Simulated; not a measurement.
# How long does CCSD(T) take for CH6NP?

CH6NP (SMILES CNP) has 9 atoms, and is taken here as neutral and with spin multiplicity 1. A run at the CCSD(T)/def2-TZVPP level (188 basis functions) took 19 s, on 2 threads of an Intel Xeon Platinum 8488C (Sapphire Rapids). Every run below took under a minute.

Neighbour distances include: P–N 1.70 Å, C–N 1.45 Å, P–H 1.42 to 1.43 Å, N–H 1.01 Å. Single points, computed with an electronic-structure code. Hardware for each run: 2 threads of an Intel Xeon Platinum 8488C (Sapphire Rapids).

| Method | Basis | Energy (hartree) | Correlation energy (hartree) | HOMO–LUMO gap (eV) | Dipole (D) | Wall time | Notes |
| --- | --- | --- | --- | --- | --- | --- | --- |
| LDA | def2-TZVPP (188 functions) | −435.73760 | – | 4.78 | – | 0.75 s |  |
| BLYP-D4 | def2-TZVPP (188 functions) | −437.81734 | – | 4.87 | – | 1.1 s |  |
| B97M-V | def2-TZVPP (188 functions) | −437.75625 | – | 5.51 | – | 4.1 s |  |
| r²SCAN-D4 | def2-TZVPP (188 functions) | −437.76935 | – | 5.57 | 1.62 | 2.1 s | also forces |
| HF | STO-3G (25 functions) | −431.52790 | – | – | – | 0.10 s | unrestricted |
| HSE06-D4 | def2-TZVPP (188 functions) | −437.60103 | – | 6.35 | – | 1.8 s |  |
| PBE0-D4 | def2-TZVPP (188 functions) | −437.61407 | – | 7.13 | – | 1.7 s |  |
| r²SCAN0-D4 | def2-TZVPP (188 functions) | −437.75583 | – | 7.57 | – | 2.2 s |  |
| PBE-QIDH | def2-TZVPP (188 functions) | −437.51088 | – | – | – | 2.7 s | 7 frozen orbitals |
| MP2 | def2-QZVPP (364 functions) | −437.18910 | −0.58781 | – | – | 11 s | 7 frozen orbitals |
| RPA@PBE | def2-TZVPP (188 functions) | −437.49185 | −0.94222 | – | – | 2.6 s | 7 frozen orbitals |
| CCSD(T) | def2-TZVPP (188 functions) | −437.19884 | −0.61263 | – | – | 19 s | 7 frozen orbitals |

At the same numerical settings on the same kind of machine, PBE-QIDH/def2-TZVPP took about 2.4 times as long as BLYP-D4/def2-TZVPP, RPA@PBE/def2-TZVPP about 2.4 times and CCSD(T)/def2-TZVPP about 17 times. No ratio to BLYP-D4/def2-TZVPP is drawn for r²SCAN-D4/def2-TZVPP or MP2/def2-QZVPP, since the runs differ in settings.

The CCSD(T)/def2-TZVPP run was launched with `dft run in.yaml --threads 2 --pin off --events-out ev --progress --plain --max-ram 4352MiB`.

Each time is the wall time of a single run on a host shared with other jobs, which makes it rough. The times of the program are those of a development build of December 2026. Unless noted, its times include a search for a lower state from other starts. Results belong to these settings; their convergence is not shown here.
